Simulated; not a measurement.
How long does CCSD(T) take for C6H4NOP?

C6H4NOP (SMILES N#Cc1ccpcc1O) has 13 atoms, and is taken here as neutral and with spin multiplicity 1. A run at the CCSD(T)/def2-SVP level (150 basis functions) took 2.1 min, on 2 threads of an Intel Xeon at 2.5 GHz (Skylake/Cascade Lake).

Neighbour distances include: C–P 1.73 to 1.75 Å, C–O 1.34 Å, C–N 1.16 Å, C–C 1.39 to 1.43 Å. Single points, run with an electronic-structure code. Each run used 2 threads of an Intel Xeon at 2.5 GHz (Skylake/Cascade Lake).

Method   Basis                       Energy (hartree)  Correlation energy (hartree)  Wall time  Notes
MP2      def2-TZVPP (346 functions)  −701.20380        −1.49517                      62 s       13 frozen orbitals
CCSD(T)  def2-SVP (150 functions)    −700.49175        −1.31164                      2.1 min    13 frozen orbitals

No cost ratio is given, since the runs differ in settings.

Another geometry was used too. Neighbour distances include: C–P 1.73 to 1.74 Å, C–O 1.35 Å, C–N 1.15 Å, C–C 1.37 to 1.41 Å. Single point, run with an electronic-structure code. Settings: def2-SVP (150 functions); no search from other starts. r²SCAN-D4 took 6.6 s on 2 threads of an Intel Xeon at 2.5 GHz (Skylake/Cascade Lake). Result: energy −701.75277 hartree, HOMO–LUMO gap 3.51 eV.

The CCSD(T)/def2-SVP run was launched with:
    dft run input.yaml --threads 2 --pin off --max-ram 5220MiB --events-out events.jsonl --progress --plain --runs-dir runs

Each time is the wall time of a single run on a host shared with other jobs, which makes it rough. The program was a development build of December 2026, and later builds may differ in speed. Unless noted, its times include a search for a lower state from other starts. Results belong to these settings; their convergence is not shown here.
